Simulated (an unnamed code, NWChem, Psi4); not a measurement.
How long does CCSD(T) take for C3H8?

C3H8 has 11 atoms, and is taken here as neutral and with spin multiplicity 1. A run at the CCSD(T)/cc-pVQZ level (405 basis functions) finished in 15 s in the unnamed code, on one NVIDIA H100 GPU and 2 threads of an AMD EPYC 7R13 (Zen 3).

Neighbour distances: C–C 1.52 Å, C–H 1.09 to 1.10 Å. Single points, run with the unnamed code.

Method               Basis                    Energy (hartree)  Correlation energy (hartree)  HOMO–LUMO gap (eV)  Wall time  Hardware                                            Notes
BLYP                 cc-pVQZ (405 functions)  −119.11077        –                             –                   5.5 s      1 × NVIDIA H100 + 2 threads, AMD EPYC 7R13 (Zen 3)
PBE                  cc-pVQZ (405 functions)  −119.00995        –                             7.94                4.5 s      1 × NVIDIA H100 + 2 threads, AMD EPYC 7R13 (Zen 3)
r²SCAN               cc-pVQZ (405 functions)  −119.10865        –                             –                   3.4 s      1 × NVIDIA H100 + 2 threads, AMD EPYC 7R13 (Zen 3)
HF                   cc-pVQZ (405 functions)  −118.31521        –                             –                   15 s       1 thread, AMD EPYC 7R13 (Zen 3)                     unrestricted
B3LYP                cc-pVQZ (405 functions)  −119.20143        –                             –                   4.7 s      1 × NVIDIA H100 + 2 threads, AMD EPYC 7R13 (Zen 3)
PBE0                 cc-pVQZ (405 functions)  −119.03656        –                             10.07               4.4 s      1 × NVIDIA H100 + 2 threads, AMD EPYC 7R13 (Zen 3)
ωB97M-V              cc-pVQZ (405 functions)  −119.10550        –                             13.59               7.5 s      1 × NVIDIA H100 + 2 threads, AMD EPYC 7R13 (Zen 3)
B2PLYP               cc-pVQZ (405 functions)  −119.07756        –                             –                   5.5 s      1 × NVIDIA H100 + 2 threads, AMD EPYC 7R13 (Zen 3)  3 frozen orbitals
RPA@PBE              cc-pVQZ (405 functions)  −119.28946        −1.00268                      –                   8.5 s      1 × NVIDIA H100 + 2 threads, AMD EPYC 7R13 (Zen 3)  3 frozen orbitals
FIC-NEVPT4(SD)(8,8)  cc-pVDZ (82 functions)   −118.77355        –                             –                   12 s       1 × NVIDIA H100 + 2 threads, AMD EPYC 7R13 (Zen 3)  frozen core
CCSD(T)              cc-pVQZ (405 functions)  −118.94991        −0.63470                      –                   15 s       1 × NVIDIA H100 + 2 threads, AMD EPYC 7R13 (Zen 3)  3 frozen orbitals
CCSDT(Q)             cc-pVDZ (82 functions)   −118.78213        −0.50966                      –                   10 s       1 × NVIDIA H100 + 2 threads, AMD EPYC 7R13 (Zen 3)  3 frozen orbitals
CCSDTQ               STO-3G (23 functions)    −117.09959        −0.21402                      –                   39 s       1 thread, AMD EPYC 7R13 (Zen 3)                     3 frozen orbitals

No ratio to PBE/cc-pVQZ is drawn for the higher levels, because of different hardware or settings or a GPU on a shared host.

Neighbour distances: C–C 1.52 Å, C–H 1.09 to 1.10 Å. Single points, run with Psi4 1.11. Settings: def2-SVP (82 functions).

Method   Energy (hartree)  Correlation energy (hartree)  HOMO–LUMO gap (eV)  Dipole (D)  Notes
PBE      −118.86880        –                             8.72                0.06
r²SCAN   −118.96770        –                             9.83                0.05        also forces
HF       −118.18210        –                             17.48               0.05        also forces
PBE0     −118.90131        –                             11.03               0.05
B2PLYP   −118.89813        –                             –                   –           3 frozen orbitals; density fitting for correlation
MP2      −118.62703        −0.44493                      –                   –           3 frozen orbitals
MP3      −118.66973        −0.48764                      –                   –           3 frozen orbitals
CCSD(T)  −118.68895        −0.50686                      –                   –           3 frozen orbitals

MP2 gives 88 % of the correlation energy of CCSD(T).

Neighbour distances at the start: C–C 1.53 Å, C–H 1.11 Å. Geometry optimisations, computed with the unnamed code.

Method     Basis                       Energy (hartree)  Dipole (D)  Wall time  Hardware                                                Notes
PBE-D4     def2-SVP (82 functions)     −118.87554        0.06        2.1 s      4 threads, Intel Xeon Platinum 8488C (Sapphire Rapids)
r²SCAN-D4  def2-TZVPP (205 functions)  −119.10406        0.09        14 s       4 threads, Arm Neoverse V1
B3LYP-D4   def2-TZVPP (205 functions)  −119.20354        0.09        12 s       4 threads, Arm Neoverse V1
B2PLYP     def2-TZVPP (205 functions)  −119.06236        –           41 s       4 threads, Arm Neoverse V2                              3 frozen orbitals

No ratio to PBE-D4/def2-SVP is drawn for r²SCAN-D4/def2-TZVPP, B3LYP-D4/def2-TZVPP or B2PLYP/def2-TZVPP, since the runs differ in hardware and settings.

Neighbour distances: C–C 1.52 Å, C–H 1.09 to 1.10 Å. Single points, computed with NWChem 7.3.0. Settings: def2-SVP (82 functions).

Method   Energy (hartree)  Correlation energy (hartree)  HOMO–LUMO gap (eV)  Dipole (D)  Notes
PBE      −118.86880        –                             8.72                0.06        also forces
r²SCAN   −118.96770        –                             –                   0.05        also forces
HF       −118.18210        –                             17.48               0.05        also forces
B3LYP    −119.05666        –                             10.47               0.06        also forces
B2PLYP   −118.89820        –                             –                   –           3 frozen orbitals
MP2      −118.62703        −0.44493                      –                   –           3 frozen orbitals; also forces
MP3      −118.66973        −0.48764                      –                   –           3 frozen orbitals
CCSD(T)  −118.68895        −0.50686                      –                   –           3 frozen orbitals

MP2 gives 88 % of the correlation energy of CCSD(T).

The CCSD(T)/cc-pVQZ run was launched with:
    dft run in.yaml --threads 2 --pin off --events-out ev --progress --plain --max-ram 24576MiB --backend cuda --devices 0, --max-vram 18GiB

Times are wall-clock times, each measured once on a shared host, where other jobs can slow it. Other jobs may have used the GPU too. The unnamed code was a development build of December 2026, and later builds may differ in speed. Unless noted, its times include a search for a lower state from other starts. Results belong to these settings; their convergence is not shown here.
